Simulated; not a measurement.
# Timings for CdZn15Sn16P32: PBEsol and HSE06

The system is a supercell of composition CdZn15Sn16P32 with a charge of −1 per cell. A run at the HSE06 level (64 atoms, 1×1×1 shifted k mesh) finished in 96 s, on one NVIDIA GB300 GPU and 8 threads of an Arm Neoverse V2. Every run below took under five minutes.

Cell: 64 atoms, edges of 11.244, 11.244 and 11.281 Å, angles of 90°, 22.28 Å³ per atom. Single point with forces, populations and analysis of states, run with an electronic-structure code. Settings: plane waves to 420 eV with PAW; a 1×1×1 shifted k mesh; spin-polarised; symmetry off. HSE06 took 96 s on one NVIDIA GB300 GPU and 8 threads of an Arm Neoverse V2. Result: largest force 0.375 eV/Å.

At one k point in this cell, the results of HSE06 may be off.

Starting cell: 64 atoms, edges of 11.244, 11.244 and 11.281 Å, angles of 90°, 22.28 Å³ per atom. Its atoms' positions may differ from those above. Relaxation of the atoms, computed with an electronic-structure code. Further output: populations. Settings: plane waves to 420 eV with PAW; a 1×1×1 shifted k mesh; spin-polarised; symmetry off. PBEsol took 14 s on one NVIDIA GB300 GPU and 8 threads of an Arm Neoverse V2. Result: gap 0.03 eV, net moment 0.59 μB.

The HSE06 run was launched with `dft run in.yaml --threads 8 --pin off --max-ram 118750MiB --runs-dir r --events-out ev --progress --plain --backend cuda --devices 0,`.

Each time is the wall time of a single run on a shared host, where other jobs can slow it. Other jobs may have used the GPU too. The program was a development build of December 2026, and later builds may differ in speed. With spin, its times can include a search for a lower state. Gaps lie between the cell's highest filled and lowest empty level on the k mesh. The results hold for the settings shown, and need not be converged.
